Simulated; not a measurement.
# What PBE and CCSD(T) cost for BH4O

BH4O (SMILES B[OH2+]) has 6 atoms, and is taken here with a charge of +1 and with spin multiplicity 1. A run at the CCSD(T)/def2-TZVPP level (118 basis functions) finished in 3.0 s, on 2 threads of an Arm Neoverse V2. Every run below took under ten seconds.

Neighbour distances: B–O 1.44 Å, O–H 0.97 Å, B–H 1.18 Å. Single points, run with an electronic-structure code. Settings: def2-TZVPP (118 functions). Each one ran with 2 threads of an Arm Neoverse V2.
- PBE-D4: 0.60 s; energy −102.09038 hartree
- r²SCAN-D4: 1.3 s; energy −102.16417 hartree
- B3LYP-D4: 0.76 s; energy −102.23631 hartree
- PBE0-D4: 0.75 s; energy −102.10339 hartree, HOMO–LUMO gap 9.29 eV
- ωB97M-V: 2.4 s; energy −102.17692 hartree
- CCSD(T) (2 frozen orbitals): 3.0 s; energy −102.02723 hartree, correlation energy −0.37058 hartree

On like hardware and at like settings, ωB97M-V took about 1.9 times as long as r²SCAN-D4, and CCSD(T) about 2.4 times. No ratio to r²SCAN-D4 is drawn for B3LYP-D4 or PBE0-D4, because of a very short run.

The CCSD(T) run was launched with `dft run in.yaml --threads 2 --pin off --events-out ev --progress --plain --max-ram 4352MiB`.

Each time is the wall time of a single run on a shared host, where other jobs can slow it. The times of the program are those of a development build of December 2026. Unless noted, its times include a search for a lower state from other starts. The results hold for the settings shown, and need not be converged.
